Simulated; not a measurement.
How long does PBE0 take for CH5ISn?

CH5ISn has 8 atoms, and is taken here with a charge of −1 and with spin multiplicity 2. A run at the PBE0-D4/def2-TZVPD level (197 basis functions) finished in 8.0 s, on 4 threads of an Arm Neoverse V2, building on an earlier run. Every run below took under ten seconds.

Neighbour distances: Sn–I 2.71 Å, Sn–C 2.14 Å, Sn–H 1.71 Å, C–H 1.10 Å. Single points, run with an electronic-structure code. Settings: def2-TZVPD (197 functions); unrestricted; no search from other starts; core potential; started from an earlier run. Each run used 4 threads of an Arm Neoverse V2.

Method     Energy (hartree)  Wall time
PBE-D4     −553.09404        4.9 s
r²SCAN-D4  −553.33706        9.5 s
PBE0-D4    −553.13718        8.0 s

No ratio to PBE-D4 is drawn for r²SCAN-D4 or PBE0-D4, because of a start from an earlier run. The highest filled level lies above zero in at least one run, where the extra charge is then held only by the finite basis.

Another geometry was used too. Neighbour distances: Sn–I 2.69 Å, Sn–C 2.11 Å, Sn–H 1.66 to 1.71 Å, C–H 1.04 to 1.18 Å. The geometry need not be a minimum. Single point, computed with an electronic-structure code. Settings: STO-3G (64 functions); restricted open-shell; no search from other starts. RPA@HSE06 (no frozen orbitals) took 1.2 s on 4 threads of an Arm Neoverse V1. Result: energy −12854.28311 hartree, correlation energy −0.17481 hartree.

The PBE0-D4/def2-TZVPD run was launched with:
    dft run in.yaml --threads 4 --pin off --events-out ev --progress --plain --max-ram 3916MiB

Times are wall-clock times, each measured once on a shared host, where other jobs can slow it. The times of the program are those of a development build of December 2026. The results hold for the settings shown, and need not be converged.
